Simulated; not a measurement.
Timings for C2H2OZn: HF and r²SCAN

C2H2OZn has 6 atoms, and is taken here as neutral and with spin multiplicity 1. A run at the r²SCAN-D4/def2-SVP level (83 basis functions) took 3.3 s, on 2 threads of an Intel Xeon at 2.5 GHz (Skylake/Cascade Lake). Every run below took under ten seconds.

Neighbour distances: Zn–O 2.21 Å, C–O 1.19 Å, C–C 1.29 Å, C–H 1.07 to 1.08 Å. Single points, run with an electronic-structure code. Each one ran with 2 threads of an Intel Xeon at 2.5 GHz (Skylake/Cascade Lake).

Method     Basis                    Energy (hartree)  Wall time  Notes
r²SCAN-D4  def2-SVP (83 functions)  −1931.49804       3.3 s      no search from other starts
HF         STO-3G (35 functions)    −1906.90657       5.4 s

No ratio is drawn from the two times, since the runs differ in settings.

The r²SCAN-D4/def2-SVP run was launched with:
    dft run input.yaml --threads 2 --pin off --max-ram 4350MiB --events-out events.jsonl --progress --plain --runs-dir runs

Each time is the wall time of a single run on a shared host, where other jobs can slow it. The program was a development build of December 2026, and later builds may differ in speed. Unless noted, its times include a search for a lower state from other starts. The results hold for the settings shown, and need not be converged.
